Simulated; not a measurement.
# CB2ClF at 3 levels of theory: results, times and hardware

CB2ClF (SMILES FB=C=BCl) has 5 atoms, and is taken here as neutral and with spin multiplicity 1. A run at the CCSD(T)/def2-TZVP level (161 basis functions) took 9.6 s, on 1 thread of an Intel Xeon 6975P-C (Granite Rapids).

Neighbour distances: B–Cl 1.69 Å, B–F 1.28 Å, B–C 1.36 Å. Single points, computed with an electronic-structure code. Each run used 1 thread of an Intel Xeon 6975P-C (Granite Rapids).

| Method | Basis | Energy (hartree) | Correlation energy (hartree) | HOMO–LUMO gap (eV) | Dipole (D) | Wall time | Notes |
| --- | --- | --- | --- | --- | --- | --- | --- |
| PBE0 | def2-TZVPD (197 functions) | −647.59276 | – | 6.10 | 0.21 | 4.2 s | also forces |
| CCSD(T) | def2-TZVP (161 functions) | −647.09209 | −0.80836 | – | – | 9.6 s | 9 frozen orbitals |

No ratio is drawn from the two times, since the runs differ in settings.

Another geometry was used too. Neighbour distances: B–Cl 1.64 Å, B–F 1.29 Å, B–C 1.36 to 1.37 Å. Single point, computed with an electronic-structure code. Settings: def2-SVP (74 functions); no search from other starts. r²SCAN-D4 took 0.80 s on 1 thread of an Intel Xeon 6975P-C (Granite Rapids). Result: energy −647.45617 hartree, HOMO–LUMO gap 4.69 eV.

The CCSD(T)/def2-TZVP run was launched with `dft run input.yaml --threads 1 --pin off --max-ram 2610MiB --events-out events.jsonl --progress --plain --runs-dir runs`.

Each time is the wall time of a single run on a host shared with other jobs, which makes it rough. The times of the program are those of a development build of December 2026. Unless noted, its times include a search for a lower state from other starts. Results belong to these settings; their convergence is not shown here.
